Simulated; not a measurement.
# Si18N25 at 2 levels of theory: results, times and hardware

The system is a supercell of composition Si18N25 with a charge of −1 per cell. A run at the HSE06 level (43 atoms, 1×1×1 shifted k mesh) took 21 s, on one NVIDIA H100 GPU and 4 threads of an AMD EPYC 7R13 (Zen 3).

Cell: 43 atoms, edges of 7.625, 7.625 and 8.731 Å, angles of 90°, 90° and 120°, 10.22 Å³ per atom. Single points with forces, populations and analysis of states, run with an electronic-structure code. Settings: a 1×1×1 shifted k mesh; no spin polarisation; symmetry off. Hardware for each run: one NVIDIA H100 GPU and 4 threads of an AMD EPYC 7R13 (Zen 3).

| Method | Basis | Gap (eV) | Largest force (eV/Å) | Wall time |
| --- | --- | --- | --- | --- |
| r²SCAN | PAW, 500 eV | 5.15 | 0.207 | 9.2 s |
| HSE06 | PAW, 420 eV | 6.14 | 0.635 | 21 s |

No cost ratio is given, since the runs differ in settings.

The HSE06 run was launched with `dft run in.yaml --threads 4 --pin off --max-ram 61750MiB --runs-dir r --events-out ev --progress --plain --backend cuda --devices 0, --max-vram 37GiB`.

Each time is the wall time of a single run on a host shared with other jobs, which makes it rough. Other jobs may have used the GPU too. The program was a development build of December 2026, and later builds may differ in speed. Gaps lie between the cell's highest filled and lowest empty level on the k mesh. The 1×1×1 mesh is coarse, and a denser one would cost more. The results hold for the settings shown, and need not be converged.
